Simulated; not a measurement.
# The cost of calculations on LaSc

The system is a crystal of composition LaSc. A run at the r²SCAN level (2 atoms, 14×14×14 k mesh) took 34 s, on 1 thread of an Intel Xeon Platinum 8375C (Ice Lake). Every run below took under a minute.

Cell: 2 atoms, space group Pm-3m, edges of 3.948 Å, angles of 90°, 30.77 Å³ per atom. Single points with forces, stress, bands on a path, DOS, Bader charges, populations and fields on a grid, computed with an electronic-structure code. Settings: a 14×14×14 k mesh; no spin polarisation. Each run used 1 thread of an Intel Xeon Platinum 8375C (Ice Lake).
- PBE (plane waves to 420 eV with PAW): 22 s; no gap, pressure 0.0 GPa
- PBEsol (plane waves to 420 eV with PAW): 20 s; no gap, pressure −2.2 GPa
- r²SCAN (plane waves to 500 eV with PAW): 34 s; no gap, pressure 0.2 GPa

No ratio to PBE is drawn for r²SCAN, since the runs differ in settings.

The r²SCAN run was launched with `dft run input.yaml --threads 1 --pin off --max-ram 2048MiB --backend cpu --events-out ev --progress --plain --runs-dir out`.

Each time is the wall time of a single run on a shared host, where other jobs can slow it. The times of the program are those of a development build of December 2026. The results hold for the settings shown, and need not be converged.
